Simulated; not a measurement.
What r²SCAN and CCSD(T) cost for C3H10GeO

C3H10GeO (SMILES CC[CH](O)[GeH3]) has 15 atoms, and is taken here as neutral and with spin multiplicity 1. A run at the CCSD(T)/def2-SVP level (138 basis functions) needed 35 s, on 2 threads of an Intel Xeon Platinum 8259CL (Cascade Lake). Every run below took under a minute.

Neighbour distances include: Ge–C 2.00 Å, C–O 1.43 Å, C–C 1.53 Å, Ge–H 1.55 to 1.56 Å. Single points, run with an electronic-structure code. Hardware for each run: 2 threads of an Intel Xeon Platinum 8259CL (Cascade Lake).

Method   Basis                       Energy (hartree)  Correlation energy (hartree)  Wall time  Notes
MP2      def2-TZVPP (312 functions)  −2270.74616       −1.03903                      14 s       13 frozen orbitals
CCSD(T)  def2-SVP (138 functions)    −2270.16466       −0.94238                      35 s       13 frozen orbitals

No ratio is drawn from the two times, since the runs differ in settings.

Another geometry was used too. Neighbour distances include: Ge–C 2.00 Å, C–O 1.42 Å, C–C 1.52 to 1.53 Å, Ge–H 1.49 to 1.50 Å. Single point, computed with an electronic-structure code. Settings: def2-SVP (138 functions); no search from other starts. r²SCAN-D4 took 2.6 s on 2 threads of an Intel Xeon Platinum 8259CL (Cascade Lake). Result: energy −2272.01519 hartree, HOMO–LUMO gap 6.61 eV.

The CCSD(T)/def2-SVP run was launched with:
    dft run input.yaml --threads 2 --pin off --max-ram 5220MiB --events-out events.jsonl --progress --plain --runs-dir runs

Each time is the wall time of a single run on a shared host, where other jobs can slow it. The program was a development build of December 2026, and later builds may differ in speed. Unless noted, its times include a search for a lower state from other starts. Results belong to these settings; their convergence is not shown here.
